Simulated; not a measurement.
# C2H4CuFSi at 2 levels of theory: results, times and hardware

C2H4CuFSi (SMILES CC=[Si](F)[Cu]) has 9 atoms, and is taken here as neutral and with spin multiplicity 1. A run at the r²SCAN-D4/def2-SVP level (111 basis functions) took 1.8 s, on 2 threads of an Intel Xeon 6975P-C (Granite Rapids). Every run below took under ten seconds.

Neighbour distances include: Cu–Si 2.23 Å, Si–F 1.66 Å, Si–C 1.77 Å, C–C 1.51 Å. Single points, computed with an electronic-structure code. Hardware for each run: 2 threads of an Intel Xeon 6975P-C (Granite Rapids).

| Method | Basis | Energy (hartree) | HOMO–LUMO gap (eV) | Wall time | Notes |
| --- | --- | --- | --- | --- | --- |
| r²SCAN-D4 | def2-SVP (111 functions) | −2107.87789 | 1.53 | 1.8 s | no search from other starts |
| HF | STO-3G (46 functions) | −2081.00150 | – | 2.1 s |  |

No ratio is drawn from the two times, since the runs differ in settings.

The r²SCAN-D4/def2-SVP run was launched with `dft run input.yaml --threads 2 --pin off --max-ram 4350MiB --events-out events.jsonl --progress --plain --runs-dir runs`.

Times are wall-clock times, each measured once on a shared host, where other jobs can slow it. The times of the program are those of a development build of December 2026. Unless noted, its times include a search for a lower state from other starts. Results belong to these settings; their convergence is not shown here.
